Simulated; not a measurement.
# C2H6Ge at 3 levels of theory: results, times and hardware

C2H6Ge has 9 atoms, and is taken here as neutral and with spin multiplicity 3, which need not be its ground state. A run at the PBE0-D4/def2-TZVP level (146 basis functions) needed 3.8 s, on 4 threads of an Intel Xeon at 2.5 GHz.

Neighbour distances: Ge–C 1.94 Å, C–C 1.33 Å, Ge–H 1.54 Å, C–H 1.09 Å. Single points, run with an electronic-structure code. Settings: def2-TZVP (146 functions); unrestricted; no search from other starts. Each run used 4 threads of an Intel Xeon at 2.5 GHz.
- PBE-D4 (started from an earlier run): 2.4 s; energy −2156.22073 hartree
- r²SCAN-D4 (started from an earlier run): 4.4 s; energy −2156.60019 hartree
- PBE0-D4: 3.8 s; energy −2156.29566 hartree

No ratio to PBE-D4 is drawn for r²SCAN-D4 or PBE0-D4, because of different settings or a start from an earlier run.

The PBE0-D4 run was launched with `dft run in.yaml --threads 4 --pin off --events-out ev --progress --plain --max-ram 3916MiB`.

Times are wall-clock times, each measured once on a host shared with other jobs, which makes it rough. The times of the program are those of a development build of December 2026. Results belong to these settings; their convergence is not shown here.
